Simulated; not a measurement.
The cost of calculations on C4H7AgN2

C4H7AgN2 has 14 atoms, and is taken here as neutral and with spin multiplicity 1. A run at the CCSD(T)/def2-SVP level (150 basis functions) finished in 69 s, on 4 threads of an Intel Xeon at 2.7 GHz, building on an earlier run. Every run below took under five minutes.

Neighbour distances include: Ag–N 2.17 Å, Ag–C 2.06 Å, N–N 1.35 Å, C–N 1.34 to 1.36 Å. Single points, computed with an electronic-structure code. Settings: no search from other starts. Each run used 4 threads of an Intel Xeon at 2.7 GHz.

Method        Basis                      Energy (hartree)  Correlation energy (hartree)  HOMO–LUMO gap (eV)  Wall time  Notes
PBE-D4        def2-TZVP (268 functions)  −412.91463        –                             2.86                3.7 s      core potential; started from an earlier run
r²SCAN-D4     def2-TZVP (268 functions)  −413.11753        –                             3.10                5.5 s      core potential; started from an earlier run
HF            STO-3G (64 functions)      −5407.68666       –                             9.25                0.76 s
B3LYP-D4      def2-TZVP (268 functions)  −413.29225        –                             4.31                4.6 s      core potential; started from an earlier run
CAM-B3LYP-D4  def2-TZVP (268 functions)  −413.05094        –                             7.05                7.0 s      core potential; started from an earlier run
PBE0-D4       def2-TZVP (268 functions)  −412.90226        –                             4.67                6.0 s      core potential; started from an earlier run
MP2           def2-TZVP (268 functions)  −412.17420        −1.57476                      –                   6.0 s      6 frozen orbitals; core potential; started from an earlier run
RPA@PBE       def2-TZVP (268 functions)  −412.84196        −2.32150                      –                   11 s       6 frozen orbitals; core potential; started from an earlier run
CCSD(T)       def2-SVP (150 functions)   −411.59753        −1.32254                      –                   69 s       6 frozen orbitals; core potential; started from an earlier run

No ratio to PBE-D4/def2-TZVP is drawn for the higher levels, because of different settings or a start from an earlier run.

The CCSD(T)/def2-SVP run was launched with:
    dft run in.yaml --threads 4 --pin off --events-out ev --progress --plain --max-ram 4787MiB

Times are wall-clock times, each measured once on a shared host, where other jobs can slow it. The program was a development build of December 2026, and later builds may differ in speed. Results belong to these settings; their convergence is not shown here.
